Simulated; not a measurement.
La3Se4Br at 2 levels of theory: results, times and hardware

The system is a crystal of composition La3Se4Br. A run at the r²SCAN level (8 atoms, 4×6×4 k mesh) finished in 98 s, on 1 thread of an Intel Xeon Platinum 8375C (Ice Lake).

Cell: 8 atoms, space group Pm, edges of 7.388, 4.293 and 7.974 Å, angles of 90°, 104° and 90°, 30.68 Å³ per atom. Single points, computed with an electronic-structure code. Settings: a 4×6×4 k mesh; no spin polarisation. Hardware for each run: 1 thread of an Intel Xeon Platinum 8375C (Ice Lake).

Method  Basis        Gap (eV)  Pressure (GPa)  Largest force (eV/Å)  Wall time  Notes
PBE     PAW, 420 eV  1.13      –               –                     58 s       started from an earlier run; also analysis of states
r²SCAN  PAW, 500 eV  1.41      −0.2            0.063                 98 s       also forces and stress

No cost ratio is given, since the runs differ in settings.

The r²SCAN run was launched with:
    dft run input.yaml --threads 1 --pin off --max-ram 2560MiB --backend cpu --events-out ev --progress --plain --runs-dir out

Each time is the wall time of a single run on a host shared with other jobs, which makes it rough. The program was a development build of December 2026, and later builds may differ in speed. Gaps are read on the k mesh, which can miss the band edges. The results hold for the settings shown, and need not be converged.
